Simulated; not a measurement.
# The cost of calculations on GeSiH5S

GeSiH5S (SMILES [S+]#[Ge-].[SiH5-]) has 8 atoms, and is taken here with a charge of −1 and with spin multiplicity 1. A run at the CCSD(T)/def2-TZVP level (152 basis functions) finished in 53 s, on 1 thread of an Intel Xeon at 2.7 GHz. Every run below took under a minute.

Neighbour distances: Ge–S 2.01 Å, Si–H 1.49 to 1.64 Å. No bond of normal length joins GeS and SiH5, which come within 2.72 Å. Single points, computed with an electronic-structure code. Each one ran with 1 thread of an Intel Xeon at 2.7 GHz.

| Method | Basis | Energy (hartree) | Correlation energy (hartree) | Wall time | Notes |
| --- | --- | --- | --- | --- | --- |
| SVWN5 | def2-TZVP (152 functions) | −2761.98659 | – | 3.9 s |  |
| revPBE | def2-TZVP (152 functions) | −2767.40992 | – | 6.9 s |  |
| HF | aug-cc-pVDZ (135 functions) | −2764.66076 | – | 5.4 s |  |
| BHLYP-D3(BJ) | def2-TZVP (152 functions) | −2767.67634 | – | 4.5 s |  |
| ωB97X-V | def2-TZVP (152 functions) | −2767.38987 | – | 13 s |  |
| B2PLYP | def2-TZVP (152 functions) | −2767.06694 | – | 8.4 s | 19 frozen orbitals |
| RPA@PBE | def2-TZVP (152 functions) | −2765.62536 | −0.98356 | 9.6 s | 19 frozen orbitals |
| CCSD(T) | def2-TZVP (152 functions) | −2765.34820 | −0.63539 | 53 s | 19 frozen orbitals |

On like hardware and at like settings, B2PLYP/def2-TZVP took about 1.9 times as long as BHLYP-D3(BJ)/def2-TZVP. No ratio to BHLYP-D3(BJ)/def2-TZVP is drawn for RPA@PBE/def2-TZVP or CCSD(T)/def2-TZVP, because of different settings or searches for a lower state.

The CCSD(T)/def2-TZVP run was launched with `dft run input.yaml --threads 1 --pin off --max-ram 2610MiB --events-out events.jsonl --progress --plain --runs-dir runs`.

Each time is the wall time of a single run on a shared host, where other jobs can slow it. The times of the program are those of a development build of December 2026. Unless noted, its times include a search for a lower state from other starts. Results belong to these settings; their convergence is not shown here.
